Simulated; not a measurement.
# What PBE and r²SCAN cost for Rb3Na2

The system is a crystal of composition Rb3Na2. A run at the r²SCAN level (10 atoms, 4×4×6 k mesh) finished in 1.9 min, on 1 thread of an Intel Xeon Platinum 8375C (Ice Lake).

Starting cell: 10 atoms, space group P4/mbm, edges of 9.341, 9.341 and 4.982 Å, angles of 90°, 43.47 Å³ per atom. Relaxation of cell and atoms, computed with an electronic-structure code. Settings: plane waves to 420 eV with PAW; a 2×2×3 k mesh; no spin polarisation. PBE took 63 s on 1 thread of an Intel Xeon Platinum 8375C (Ice Lake). Result: relaxed volume 62.04 Å³/atom, no gap.

Another cell: 10 atoms, space group P4/mbm, edges of 11.443, 11.443 and 5.216 Å, angles of 90°, 68.31 Å³ per atom. Single point with forces and stress, computed with an electronic-structure code. Settings: plane waves to 500 eV with PAW; a 4×4×6 k mesh; no spin polarisation. r²SCAN took 1.9 min on 1 thread of an Intel Xeon Platinum 8375C (Ice Lake). Result: no gap, pressure 0.1 GPa.

The r²SCAN run was launched with `dft run input.yaml --threads 1 --pin off --max-ram 2560MiB --backend cpu --events-out ev --progress --plain --runs-dir out`.

Each time is the wall time of a single run on a shared host, where other jobs can slow it. The program was a development build of December 2026, and later builds may differ in speed. The results hold for the settings shown, and need not be converged.
